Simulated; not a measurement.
Timings for SrHfO3: PBE, HSE06 and more

The system is a crystal of composition SrHfO3. A run at the HSE06 level (10 atoms, 4×4×4 k mesh) needed 8.3 min, on 4 threads of an Intel Xeon at 2.5 GHz (Skylake/Cascade Lake).

Cell: 10 atoms, space group Imma, edges of 5.776 Å, angles of 119.8°, 90.5° and 119.6°, 13.68 Å³ per atom. Single points with forces, stress and bands on a path, run with an electronic-structure code. Settings: no spin polarisation. Each run used 4 threads of an Intel Xeon at 2.5 GHz (Skylake/Cascade Lake).

Method  Basis        k mesh  Gap (eV)  Pressure (GPa)  Largest force (eV/Å)  Wall time
PBE     PAW, 420 eV  6×6×6   4.09      3.9             0.098                 30 s
r²SCAN  PAW, 500 eV  6×6×6   4.62      0.0             0.001                 38 s
HSE06   PAW, 420 eV  4×4×4   5.64      0.1             0.022                 8.3 min
PBE0    PAW, 420 eV  4×4×4   6.40      0.1             0.023                 8.0 min

No ratio to PBE is drawn for r²SCAN, HSE06 or PBE0, since the runs differ in settings.

Starting cell: 10 atoms, space group Imma, edges of 5.819 Å, angles of 119.8°, 90.4° and 119.7°, 13.99 Å³ per atom. Relaxations of cell and atoms, computed with an electronic-structure code. Settings: a 6×6×6 k mesh; no spin polarisation. Each run used 4 threads of an Intel Xeon at 2.5 GHz (Skylake/Cascade Lake).

Method  Basis        Relaxed volume (Å³/atom)  Gap (eV)  Wall time  Notes
PBEsol  PAW, 420 eV  13.51                     4.00      2.0 min    also fields on a grid
r²SCAN  PAW, 500 eV  13.68                     4.62      2.4 min

No ratio is drawn from the two times, since the runs differ in settings.

The HSE06 run was launched with:
    dft run input.yaml --threads 4 --pin off --max-ram 6451MiB --backend cpu --events-out ev --progress --plain --runs-dir out

Each time is the wall time of a single run on a shared host, where other jobs can slow it. The program was a development build of December 2026, and later builds may differ in speed. Gaps are read on the k mesh, which can miss the band edges. The results hold for the settings shown, and need not be converged.
